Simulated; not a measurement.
# The cost of calculations on CaF2

The system is a crystal of composition CaF2. A relaxation of cell and atoms at the r²SCAN level (6 atoms, 10×10×10 k mesh) needed 9.9 min, on 1 thread of an Arm Neoverse V2.

Starting cell: 6 atoms, space group I4_1/amd, edges of 6.849 Å, angles of 149.1°, 149.1° and 44.3°, 14.08 Å³ per atom. Relaxations of cell and atoms, run with an electronic-structure code. Settings: a 10×10×10 k mesh; no spin polarisation.

| Method | Basis | Relaxed volume (Å³/atom) | Gap (eV) | Wall time | Hardware |
| --- | --- | --- | --- | --- | --- |
| PBE | PAW, 420 eV | 17.04 | 4.86 | 11 min | 1 thread, Intel Xeon Platinum 8375C (Ice Lake) |
| r²SCAN | PAW, 500 eV | 14.88 | 5.46 | 9.9 min | 1 thread, Arm Neoverse V2 |

No cost ratio is given, since the runs differ in hardware and settings.

The r²SCAN run was launched with `dft run input.yaml --threads 1 --pin off --max-ram 3072MiB --backend cpu --events-out ev --progress --plain --runs-dir out`.

Times are wall-clock times, each measured once on a shared host, where other jobs can slow it. The times of the program are those of a development build of December 2026. Gaps are read on the k mesh, which can miss the band edges. The results hold for the settings shown, and need not be converged.
